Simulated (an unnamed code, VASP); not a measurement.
# CsSnBr3: results and run times by method

The system is an interface cell of composition CsSnBr3. A run at the HSE06 level (5 atoms, 4×4×2 k mesh) took 37 s in the unnamed code, on one NVIDIA H100 GPU and 2 threads of an AMD EPYC 7R13 (Zen 3).

Cell: 5 atoms, edges of 5.882, 5.882 and 5.744 Å, angles of 90°. Single points with forces, populations, fields on a grid and analysis of states, computed with the unnamed code. Settings: a 4×4×2 k mesh; no spin polarisation. Hardware for each run: one NVIDIA H100 GPU and 2 threads of an AMD EPYC 7R13 (Zen 3).

| Method | Basis | Gap (eV) | Wall time |
| --- | --- | --- | --- |
| r²SCAN | PAW, 500 eV | 0.58 | 5.6 s |
| HSE06 | PAW, 420 eV | 0.88 | 37 s |

No ratio is drawn from the two times, since the runs differ in settings.

The cell is the same as above. Single points with forces and stress, run with VASP 6.6.1. Settings: no spin polarisation. Each run used 1 MPI rank on an Intel Xeon.

| Method | Basis | k mesh | Gap (eV) | Notes |
| --- | --- | --- | --- | --- |
| PBEsol | PAW (Br, Cs_sv, Sn_d), 400 eV | 5×5×4 | 1.27 | also fields on a grid |
| r²SCAN | PAW (Br, Cs_sv, Sn_d), 440 eV | 4×4×2 | 0.59 |  |

The HSE06 run was launched with `dft run in.yaml --threads 2 --pin off --max-ram 30400MiB --runs-dir r --events-out ev --progress --plain --backend cuda --devices 0, --max-vram 18GiB`.

Times are wall-clock times, each measured once on a shared host, where other jobs can slow it. Other jobs may have used the GPU too. The times of the unnamed code are those of a development build of December 2026. Gaps lie between the cell's highest filled and lowest empty level on the k mesh. Results belong to these settings; their convergence is not shown here.
